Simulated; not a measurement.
# AlSi2NH3Cl at 3 levels of theory: results, times and hardware

AlSi2NH3Cl (SMILES [SiH2]=[Si]=[N][AlH][Cl]) has 8 atoms, and is taken here as neutral and with spin multiplicity 1. A run at the CCSD(T)/def2-SVP level (101 basis functions) finished in 3.9 s, on 2 threads of an Intel Xeon Platinum 8375C (Ice Lake). Every run below took under ten seconds.

Neighbour distances include: Al–Cl 2.12 Å, Si–Si 2.33 Å, Si–N 1.59 Å, Al–N 1.79 Å. Single points, computed with an electronic-structure code. Hardware for each run: 2 threads of an Intel Xeon Platinum 8375C (Ice Lake).
- MP2 (def2-TZVPP, 241 functions; 21 frozen orbitals): 6.9 s; energy −1336.26618 hartree, correlation energy −0.69101 hartree
- CCSD(T) (def2-SVP, 101 functions; 21 frozen orbitals): 3.9 s; energy −1335.66914 hartree, correlation energy −0.60812 hartree

No ratio is drawn from the two times, since the runs differ in settings.

Another geometry was used too. Neighbour distances include: Al–Cl 2.03 Å, Si–Si 2.24 Å, Si–N 1.62 Å, Al–N 1.78 Å. Single point, run with an electronic-structure code. Settings: def2-SVP (101 functions); no search from other starts. r²SCAN-D4 took 1.4 s on 2 threads of an Intel Xeon Platinum 8375C (Ice Lake). Result: energy −1337.62066 hartree, HOMO–LUMO gap 2.64 eV.

The CCSD(T)/def2-SVP run was launched with `dft run input.yaml --threads 2 --pin off --max-ram 4350MiB --events-out events.jsonl --progress --plain --runs-dir runs`.

Each time is the wall time of a single run on a host shared with other jobs, which makes it rough. The times of the program are those of a development build of December 2026. Unless noted, its times include a search for a lower state from other starts. The results hold for the settings shown, and need not be converged.
